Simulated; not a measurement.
# Timings for Ge2SiH: PBE, CCSDT(Q) and more

Ge2SiH has 4 atoms, and is taken here as neutral and with spin multiplicity 2. A run at the CCSDT(Q)/cc-pVDZ level (77 basis functions) took 9.6 min, on 1 thread of an Intel Xeon at 2.5 GHz. Every run below took under ten minutes.

Neighbour distances: Ge–Ge 2.55 Å, Ge–Si 2.38 Å, Ge–H 1.75 Å. Single points, computed with an electronic-structure code. Each one ran with 1 thread of an Intel Xeon at 2.5 GHz.

| Method | Basis | Energy (hartree) | Correlation energy (hartree) | Dipole (D) | Wall time | Notes |
| --- | --- | --- | --- | --- | --- | --- |
| BLYP | cc-pVDZ (77 functions) | −4444.11135 | – | – | 35 s | unrestricted |
| PBE | cc-pVDZ (77 functions) | −4443.22298 | – | – | 37 s | unrestricted |
| r²SCAN | cc-pVDZ (77 functions) | −4443.93869 | – | 0.80 | 1.8 min | unrestricted; also forces |
| HF | cc-pVDZ (77 functions) | −4440.11379 | – | – | 86 s | unrestricted |
| B3LYP | cc-pVDZ (77 functions) | −4444.09653 | – | – | 23 s | unrestricted |
| HSE06 | cc-pVDZ (77 functions) | −4443.34086 | – | – | 81 s | unrestricted |
| ωB97M-V | cc-pVDZ (77 functions) | −4443.73713 | – | 0.59 | 91 s | unrestricted; also forces |
| B2PLYP | cc-pVDZ (77 functions) | −4443.02599 | – | – | 41 s | 33 frozen orbitals; unrestricted |
| MP2 | 6-31G (73 functions) | −4439.90528 | −0.47711 | – | 98 s | 23 frozen orbitals; unrestricted; also forces |
| RPA@PBE | cc-pVDZ (77 functions) | −4440.51856 | −0.44804 | – | 63 s | 33 frozen orbitals; unrestricted |
| SC-NEVPT2(9,9) | cc-pVDZ (77 functions) | −4440.36709 | – | – | 2.4 min | frozen core; restricted open-shell |
| CCSD(T) | cc-pVDZ (77 functions) | −4440.41280 | −0.29900 | – | 13 s | 33 frozen orbitals; unrestricted; no search from other starts |
| CCSDT(Q) | cc-pVDZ (77 functions) | −4440.41602 | −0.30222 | – | 9.6 min | 33 frozen orbitals; unrestricted |

No ratio to PBE/cc-pVDZ is drawn for the higher levels, because of different settings or searches for a lower state. A busy host probably lengthened several of these runs.

The CCSDT(Q)/cc-pVDZ run was launched with `dft run in.yaml --threads 1 --pin off --events-out ev --progress --plain --max-ram 2393MiB`.

Each time is the wall time of a single run on a shared host, where other jobs can slow it. The program was a development build of December 2026, and later builds may differ in speed. Unless noted, its times include a search for a lower state from other starts. Results belong to these settings; their convergence is not shown here.
